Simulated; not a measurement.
# The cost of calculations on Pb2Sn

The system is a crystal of composition Pb2Sn. A relaxation of cell and atoms at the r²SCAN level (6 atoms, 6×6×4 k mesh) finished in 2.6 min, on 1 thread of an Arm Neoverse V1. Every run below took under five minutes.

Starting cell: 6 atoms, space group P6_3/mmc, edges of 4.531, 4.531 and 5.381 Å, angles of 90°, 90° and 120°, 15.94 Å³ per atom. Relaxation of cell and atoms, computed with an electronic-structure code. Settings: plane waves to 500 eV with PAW; a 6×6×4 k mesh; no spin polarisation. r²SCAN took 2.6 min on 1 thread of an Arm Neoverse V1. Result: relaxed volume 29.78 Å³/atom, no gap.

Starting cell: 6 atoms, space group P6_3/mmc, edges of 4.495, 4.495 and 5.331 Å, angles of 90°, 90° and 120°, 15.55 Å³ per atom. Relaxation of cell and atoms, run with an electronic-structure code. Settings: plane waves to 420 eV with PAW; a 6×6×4 k mesh; no spin polarisation. PBEsol took 1.7 min on 1 thread of an Arm Neoverse V1. Result: relaxed volume 28.80 Å³/atom, no gap.

The r²SCAN run was launched with `dft run input.yaml --threads 1 --pin off --max-ram 2560MiB --backend cpu --events-out ev --progress --plain --runs-dir out`.

Each time is the wall time of a single run on a host shared with other jobs, which makes it rough. The program was a development build of December 2026, and later builds may differ in speed. The results hold for the settings shown, and need not be converged.
